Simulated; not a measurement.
N2F: results and run times by method

N2F has 3 atoms, and is taken here with a charge of −1 and with spin multiplicity 1. A geometry optimisation at the B3LYP-D4/def2-TZVPD level (114 basis functions) needed 8.8 s, on 1 thread of an Intel Xeon Platinum 8488C (Sapphire Rapids). Every run below took under a minute.

Neighbour distances at the start: N–N 1.12 Å. No bond of normal length joins F and N2, which come within 2.41 Å. Geometry optimisations, run with an electronic-structure code. Settings: def2-TZVPD (114 functions).

Method    Energy (hartree)  Wall time  Hardware
HF        −208.45158        18 s       1 thread, Arm Neoverse N1
B3LYP-D4  −209.48190        8.8 s      1 thread, Intel Xeon Platinum 8488C (Sapphire Rapids)

No cost ratio is given, since the runs differ in hardware.

The B3LYP-D4 run was launched with:
    dft run input.yaml --threads 1 --pin off --max-ram 2560MiB --backend cpu --events-out ev --progress --plain --runs-dir out

Each time is the wall time of a single run on a host shared with other jobs, which makes it rough. The times of the program are those of a development build of December 2026. Unless noted, its times include a search for a lower state from other starts. Results belong to these settings; their convergence is not shown here.
